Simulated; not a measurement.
# The cost of calculations on C3H6Te

C3H6Te (SMILES [TeH]C1CC1) has 10 atoms, and is taken here as neutral and with spin multiplicity 1. A run at the r²SCAN-D4/def2-SVP level (98 basis functions) took 1.1 s, on 2 threads of an Intel Xeon Platinum 8375C (Ice Lake).

Neighbour distances: C–Te 2.14 Å, C–C 1.49 Å, Te–H 1.65 Å, C–H 1.08 Å. Single points, computed with an electronic-structure code. Each run used 2 threads of an Intel Xeon Platinum 8375C (Ice Lake).

| Method | Basis | Energy (hartree) | Wall time | Notes |
| --- | --- | --- | --- | --- |
| r²SCAN-D4 | def2-SVP (98 functions) | −385.83979 | 1.1 s | no search from other starts; core potential |
| HF | STO-3G (48 functions) | −6662.79282 | 0.32 s |  |

No cost ratio is given, since the runs differ in settings.

The r²SCAN-D4/def2-SVP run was launched with `dft run input.yaml --threads 2 --pin off --max-ram 4350MiB --events-out events.jsonl --progress --plain --runs-dir runs`.

Each time is the wall time of a single run on a shared host, where other jobs can slow it. The times of the program are those of a development build of December 2026. Unless noted, its times include a search for a lower state from other starts. The results hold for the settings shown, and need not be converged.
